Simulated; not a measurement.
The cost of calculations on CHSbSi

CHSbSi (SMILES [SiH][C]#[Sb]) has 4 atoms, and is taken here as neutral and with spin multiplicity 1. A run at the r²SCAN-D4/def2-SVP level (63 basis functions) took 1.8 s, on 1 thread of an Arm Neoverse V2. Every run below took under ten seconds.

Neighbour distances: C–Sb 1.91 Å, Si–C 1.79 Å, Si–H 1.49 Å. Single points, computed with an electronic-structure code. Hardware for each run: 1 thread of an Arm Neoverse V2.

Method     Basis                    Energy (hartree)  Wall time  Notes
r²SCAN-D4  def2-SVP (63 functions)  −568.23776        1.8 s      no search from other starts; core potential
HF         STO-3G (42 functions)    −6574.77020       0.52 s

No cost ratio is given, since the runs differ in settings.

The r²SCAN-D4/def2-SVP run was launched with:
    dft run input.yaml --threads 1 --pin off --max-ram 2610MiB --events-out events.jsonl --progress --plain --runs-dir runs

Times are wall-clock times, each measured once on a host shared with other jobs, which makes it rough. The times of the program are those of a development build of December 2026. Unless noted, its times include a search for a lower state from other starts. Results belong to these settings; their convergence is not shown here.
